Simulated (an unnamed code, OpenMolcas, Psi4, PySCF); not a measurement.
# What PBE and CCSD(T) cost for C2H3I

C2H3I has 6 atoms, and is taken here with a charge of +1 and with spin multiplicity 2. A run at the CCSD(T)/def2-TZVPP level (154 basis functions) needed 95 s in the unnamed code, on 4 threads of an Arm Neoverse V1.

Neighbour distances: C–I 2.08 Å, C–C 1.32 Å, C–H 1.08 to 1.09 Å. Single points, computed with the unnamed code. Settings: unrestricted; core potential.

| Method | Basis | Energy (hartree) | Correlation energy (hartree) | Wall time | Hardware | Notes |
| --- | --- | --- | --- | --- | --- | --- |
| PBE | def2-SVP (69 functions) | −375.17008 | – | 8.4 s | 1 thread, Arm Neoverse V1 |  |
| SVWN5 | def2-SVP (69 functions) | −374.13396 | – | 5.4 s | 1 thread, Arm Neoverse V1 |  |
| r²SCAN | def2-SVP (69 functions) | −375.34974 | – | 19 s | 1 thread, Arm Neoverse V1 |  |
| HF | def2-SVP (69 functions) | −373.72866 | – | 4.8 s | 1 thread, Arm Neoverse V1 |  |
| B3LYP | def2-SVP (69 functions) | −375.38262 | – | 14 s | 1 thread, Arm Neoverse V1 |  |
| HSE06 | def2-SVP (69 functions) | −375.19394 | – | 18 s | 1 thread, Arm Neoverse V1 |  |
| PBE0 | def2-SVP (69 functions) | −375.19985 | – | 14 s | 1 thread, Arm Neoverse V1 |  |
| B2PLYP | def2-SVP (69 functions) | −374.91358 | – | 15 s | 1 thread, Arm Neoverse V1 | 6 frozen orbitals |
| MP2 | def2-SVP (69 functions) | −374.08834 | −0.35968 | 5.4 s | 1 thread, Arm Neoverse V1 | 6 frozen orbitals |
| RPA@PBE | def2-SVP (69 functions) | −374.31383 | −0.61498 | 17 s | 1 thread, Arm Neoverse V1 | 6 frozen orbitals |
| CCSD(T) | def2-SVP (69 functions) | −374.13836 | −0.40970 | 45 s | 1 thread, Arm Neoverse V1 | 6 frozen orbitals |
| CCSD(T) | def2-TZVPP (154 functions) | −374.63757 | −0.80634 | 95 s | 4 threads, Arm Neoverse V1 | 6 frozen orbitals |

No ratio to PBE/def2-SVP is drawn for the higher levels, because of different hardware or settings or searches for a lower state. MP2/def2-SVP gives 88 % of the correlation energy of CCSD(T)/def2-SVP.

The geometry is the same as above. Single points, run with Psi4 1.11. Settings: def2-SVP (69 functions); unrestricted; core potential.

| Method | Energy (hartree) | Correlation energy (hartree) | Notes |
| --- | --- | --- | --- |
| PBE | −375.17008 | – |  |
| r²SCAN | −375.34950 | – |  |
| HF | −373.72866 | – |  |
| B3LYP | −375.38262 | – | also forces |
| B2PLYP | −374.91354 | – | 6 frozen orbitals; density fitting for correlation |
| MP2 | −374.08834 | −0.35968 | 6 frozen orbitals |
| MP3 | −374.11500 | −0.38634 | 6 frozen orbitals |
| CCSD | −374.12392 | −0.39526 | 6 frozen orbitals |

MP2 gives 91 % of the correlation energy of CCSD.

The geometry is the same as above. Single points, run with PySCF 2.14.0. Settings: def2-SVP (69 functions); unrestricted; core potential. Each one ran with 1 thread of an Arm Neoverse V2.

| Method | Energy (hartree) | Correlation energy (hartree) | Notes |
| --- | --- | --- | --- |
| PBE | −375.17008 | – |  |
| r²SCAN | −375.34974 | – |  |
| PBE0 | −375.17582 | – |  |
| B2PLYP | −374.91358 | – | 6 frozen orbitals |
| CCSD(T) | −374.13836 | −0.40970 | 6 frozen orbitals |

The geometry is the same as above. Single points, run with OpenMolcas 26.06. Settings: def2-SVP (69 functions); core potential. Each one ran with 1 thread of an Arm Neoverse V2.

| Method | Energy (hartree) | Notes |
| --- | --- | --- |
| PBE | −375.17008 | unrestricted |
| r²SCAN | −375.34972 | unrestricted |
| HF | −373.72866 | unrestricted |
| PBE0 | −375.19985 | unrestricted |
| CCSD(T) | −374.13846 | 6 frozen orbitals; restricted open-shell |

The CCSD(T)/def2-TZVPP run was launched with `dft run in.yaml --threads 4 --pin off --events-out ev --progress --plain --max-ram 10444MiB`.

Times are wall-clock times, each measured once on a host shared with other jobs, which makes it rough. The unnamed code was a development build of December 2026, and later builds may differ in speed. Unless noted, its times include a search for a lower state from other starts. The results hold for the settings shown, and need not be converged.
